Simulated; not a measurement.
# Timings for C4H8O2Se: r²SCAN, CCSD(T) and more

C4H8O2Se (SMILES CC([SeH])CC(=O)O) has 15 atoms, and is taken here as neutral and with spin multiplicity 1. A run at the CCSD(T)/def2-SVP level (156 basis functions) needed 52 s, on 4 threads of an Intel Xeon Platinum 8175M (Skylake). Every run below took under a minute.

Neighbour distances include: C–Se 2.00 Å, C–O 1.21 to 1.35 Å, C–C 1.51 to 1.54 Å, Se–H 1.47 Å. Single points, computed with an electronic-structure code. Hardware for each run: 4 threads of an Intel Xeon Platinum 8175M (Skylake).
- MP2 (def2-TZVPP, 346 functions; 15 frozen orbitals): 16 s; energy −2707.26111 hartree, correlation energy −1.42266 hartree
- CCSD(T) (def2-SVP, 156 functions; 15 frozen orbitals): 52 s; energy −2706.43595 hartree, correlation energy −1.24959 hartree

No ratio is drawn from the two times, since the runs differ in settings.

Another geometry was used too. Neighbour distances include: C–Se 2.00 Å, C–O 1.20 to 1.34 Å, C–C 1.51 to 1.53 Å, Se–H 1.45 Å. Single point, run with an electronic-structure code. Settings: def2-SVP (156 functions); no search from other starts. r²SCAN-D4 took 2.4 s on 4 threads of an Intel Xeon Platinum 8175M (Skylake). Result: energy −2708.56409 hartree.

The CCSD(T)/def2-SVP run was launched with `dft run input.yaml --threads 4 --pin off --max-ram 7830MiB --events-out events.jsonl --progress --plain --runs-dir runs`.

Times are wall-clock times, each measured once on a shared host, where other jobs can slow it. The program was a development build of December 2026, and later builds may differ in speed. Unless noted, its times include a search for a lower state from other starts. The results hold for the settings shown, and need not be converged.
